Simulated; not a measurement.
# SiH2OCl: results and run times by method

SiH2OCl has 5 atoms, and is taken here with a charge of −1 and with spin multiplicity 1. A run at the CCSD(T)/def2-TZVPPD level (173 basis functions) took 2.0 min, on 2 threads of an Arm Neoverse V2. Every run below took under five minutes.

Neighbour distances: Si–Cl 2.21 Å, O–H 0.96 to 1.00 Å. No bond of normal length joins H2O and SiCl, which come within 2.52 Å. Single points, computed with an electronic-structure code. Settings: def2-TZVPPD (173 functions). Each one ran with 2 threads of an Arm Neoverse V2.

| Method | Energy (hartree) | Correlation energy (hartree) | HOMO–LUMO gap (eV) | Wall time | Notes |
| --- | --- | --- | --- | --- | --- |
| PBE-D4 | −825.77301 | – | – | 3.5 s |  |
| r²SCAN-D4 | −826.07998 | – | – | 7.5 s |  |
| B3LYP-D4 | −826.22847 | – | – | 5.5 s |  |
| PBE0-D4 | −825.82867 | – | 1.36 | 5.5 s |  |
| ωB97M-V | −826.11565 | – | – | 23 s |  |
| CCSD(T) | −825.12275 | −0.62844 | – | 2.0 min | 11 frozen orbitals |

On like hardware and at like settings, r²SCAN-D4 took about 2.2 times as long as PBE-D4, ωB97M-V about 6.7 times and CCSD(T) about 34 times. The highest filled level lies above zero in at least one run, where the extra charge is then held only by the finite basis.

The CCSD(T) run was launched with `dft run in.yaml --threads 2 --pin off --events-out ev --progress --plain --max-ram 4352MiB`.

Each time is the wall time of a single run on a host shared with other jobs, which makes it rough. The times of the program are those of a development build of December 2026. Unless noted, its times include a search for a lower state from other starts. Results belong to these settings; their convergence is not shown here.
